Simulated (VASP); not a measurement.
# The cost of calculations on ReCu

The system is a crystal of composition ReCu. A relaxation of cell and atoms at the r²SCAN+U level (2 atoms, 9×9×9 k mesh) needed 4.7 min in VASP, with 1 MPI rank on an Intel Xeon Platinum 8488C (Sapphire Rapids).

Starting cell: 2 atoms, space group Fm-3m, edges of 3.345 Å, angles of 60°, 13.23 Å³ per atom. Relaxations of cell and atoms, computed with VASP 6.6.1. Settings: no spin polarisation. Hardware for each run: 1 MPI rank on an Intel Xeon Platinum 8488C (Sapphire Rapids).

| Method | Basis | k mesh | Relaxed volume (Å³/atom) | Gap (eV) | Wall time | Notes |
| --- | --- | --- | --- | --- | --- | --- |
| revPBE+U | PAW (Cu, Re), 600 eV | 7×7×7 | 14.76 | none | 67 s | U = 6.76 eV on Cu, 0.86 eV on Re |
| r²SCAN+U | PAW (Cu, Re), 660 eV | 9×9×9 | 14.15 | none | 4.7 min | U = 6.76 eV on Cu, 0.86 eV on Re |

No cost ratio is given, since the runs differ in settings. The time of r²SCAN+U includes a first relaxation with PBE, which took 56 s.

Each step of the r²SCAN+U run was launched with `mpirun -np 1 vasp_std > vasp.out`.

Times are wall-clock times, each measured once on a shared host, where other jobs can slow it. The results hold for the settings shown, and need not be converged.
